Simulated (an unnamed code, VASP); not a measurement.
# W15MnS32 at 2 levels of theory: results, times and hardware

The system is a slab of composition W15MnS32. A run at the HSE06 level (48 atoms, 1×1×1 k mesh) finished in 41 s in the unnamed code, on one NVIDIA GB200 GPU and 8 threads of an Arm Neoverse V2.

Cell: 48 atoms, edges of 12.581, 12.581 and 18.000 Å, angles of 90°, 90° and 120°. Single point with forces, populations and analysis of states, computed with the unnamed code. Settings: plane waves to 420 eV with PAW; a 1×1×1 k mesh; spin-polarised. HSE06 took 41 s on one NVIDIA GB200 GPU and 8 threads of an Arm Neoverse V2. Result: largest force 0.415 eV/Å.

At one k point in this cell, the results of HSE06 may be off.

The cell is the same as above. Single point with forces, stress, populations and fields on a grid, computed with VASP 6.6.1. Settings: plane waves to 400 eV with PAW (Mn_pv, S, W_sv); a 1×1×1 k mesh; spin-polarised; PBEsol on one NVIDIA H100 GPU and 4 MPI ranks on an AMD EPYC 7R13 (Zen 3). Result: largest force 0.082 eV/Å, net moment 1.00 μB.

A busy host probably lengthened the run of PBEsol.

The HSE06 run was launched with `dft run in.yaml --threads 8 --pin off --max-ram 118750MiB --runs-dir r --events-out ev --progress --plain --backend cuda --devices 0, --max-vram 170GiB`.

Times are wall-clock times, each measured once on a host shared with other jobs, which makes it rough. Other jobs may have used the GPU too. The unnamed code was a development build of December 2026, and later builds may differ in speed. With spin, its times can include a search for a lower state. The results hold for the settings shown, and need not be converged.
